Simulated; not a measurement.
# Timings for RuCo34: LDA, r²SCAN and more

The system is a supercell of composition RuCo34. A run at the r²SCAN level (35 atoms, 2×2×2 k mesh) needed 4.3 min, on one NVIDIA H100 GPU and 2 threads of an AMD EPYC 7R13 (Zen 3). Every run below took under five minutes.

Cell: 35 atoms, edges of 7.477, 7.477 and 8.065 Å, angles of 90°, 90° and 120°, 11.16 Å³ per atom. Single points with forces, computed with an electronic-structure code. Settings: a 2×2×2 k mesh; spin-polarised. Each one ran with one NVIDIA H100 GPU and 2 threads of an AMD EPYC 7R13 (Zen 3).

| Method | Basis | Gap (eV) | Largest force (eV/Å) | Net moment (μB) | Wall time |
| --- | --- | --- | --- | --- | --- |
| LDA | PAW (an earlier set), 420 eV | none | 0.338 | 52.53 | 41 s |
| PBEsol | PAW (an earlier set), 420 eV | none | 0.122 | 55.41 | 40 s |
| r²SCAN | PAW (an earlier set), 500 eV | none | 0.360 | 59.92 | 4.3 min |

No ratio to LDA is drawn for r²SCAN, since the runs differ in settings.

Each time is the wall time of a single run on a host shared with other jobs, which makes it rough. Other jobs may have used the GPU too. The program was a development build of December 2026, and later builds may differ in speed. With spin, its times can include a search for a lower state. The 2×2×2 mesh is coarse, and a denser one would cost more. Some runs may not have reached the lowest state. Results belong to these settings; their convergence is not shown here.
